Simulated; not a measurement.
What PBE and CCSDT(Q) cost for TiHO2

TiHO2 has 4 atoms, and is taken here with a charge of +1 and with spin multiplicity 5, which need not be its ground state. A run at the CCSDT(Q)/def2-SVP level (64 basis functions) needed 2.7 min, on one NVIDIA H100 GPU and 2 threads of an AMD EPYC 7R13 (Zen 3).

Neighbour distances: Ti–O 1.82 Å, Ti–H 1.75 Å. Single points, run with an electronic-structure code. Settings: def2-SVP (64 functions); unrestricted.

Method    Energy (hartree)  Correlation energy (hartree)  Wall time  Hardware                                            Notes
PBE       −999.39684        –                             39 s       1 thread, AMD EPYC 7R13 (Zen 3)
revPBE    −999.63570        –                             60 s       1 thread, AMD EPYC 7R13 (Zen 3)
r²SCAN    −999.67099        –                             65 s       1 thread, AMD EPYC 7R13 (Zen 3)
HF        −998.06576        –                             25 s       1 thread, AMD EPYC 7R13 (Zen 3)
B3LYP     −999.77378        –                             23 s       1 thread, AMD EPYC 7R13 (Zen 3)
PBE0      −999.39519        –                             16 s       1 thread, AMD EPYC 7R13 (Zen 3)
ωB97M-V   −999.63918        –                             77 s       1 thread, AMD EPYC 7R13 (Zen 3)
B2PLYP    −999.37472        –                             30 s       1 thread, AMD EPYC 7R13 (Zen 3)                     11 frozen orbitals
RPA@PBE   −998.66794        −0.81597                      35 s       1 thread, AMD EPYC 7R13 (Zen 3)                     11 frozen orbitals
CCSD(T)   −998.46594        −0.40018                      4.0 min    1 thread, AMD EPYC 7R13 (Zen 3)                     11 frozen orbitals
CCSDT(Q)  −998.47539        −0.40963                      2.7 min    1 × NVIDIA H100 + 2 threads, AMD EPYC 7R13 (Zen 3)  11 frozen orbitals

No ratio to PBE is drawn for the higher levels, because of different hardware or searches for a lower state. CCSDT(Q) lies 9.45 millihartree below CCSD(T). The T1 diagnostic reaches 0.071, so coupled cluster is less dependable here than usual.

The CCSDT(Q) run was launched with:
    dft run in.yaml --threads 2 --pin off --events-out ev --progress --plain --max-ram 24576MiB --backend cuda --devices 0, --max-vram 18GiB

Each time is the wall time of a single run on a host shared with other jobs, which makes it rough. Other jobs may have used the GPU too. The times of the program are those of a development build of December 2026. Unless noted, its times include a search for a lower state from other starts. Results belong to these settings; their convergence is not shown here.
